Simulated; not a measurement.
The cost of calculations on C6H12N2Pd

C6H12N2Pd has 21 atoms, and is taken here with a charge of +1 and with spin multiplicity 2. A run at the PBE0-D4/def2-TZVP level (360 basis functions) took 13 s, on 4 threads of an Intel Xeon 6975P-C (Granite Rapids). Every run below took under a minute.

Neighbour distances: Pd–C 1.93 to 2.15 Å, C–N 1.18 to 1.41 Å, C–H 1.11 Å. Single points, computed with an electronic-structure code. Settings: def2-TZVP (360 functions); unrestricted; no search from other starts; core potential. Each run used 4 threads of an Intel Xeon 6975P-C (Granite Rapids).

Method     Energy (hartree)  Wall time  Notes
PBE-D4     −472.68884        5.0 s      started from an earlier run
r²SCAN-D4  −472.94448        8.5 s      started from an earlier run
PBE0-D4    −472.66537        13 s

No ratio to PBE-D4 is drawn for r²SCAN-D4 or PBE0-D4, because of different settings or a start from an earlier run.

The PBE0-D4 run was launched with:
    dft run in.yaml --threads 4 --pin off --events-out ev --progress --plain --max-ram 8704MiB

Each time is the wall time of a single run on a host shared with other jobs, which makes it rough. The program was a development build of December 2026, and later builds may differ in speed. The results hold for the settings shown, and need not be converged.
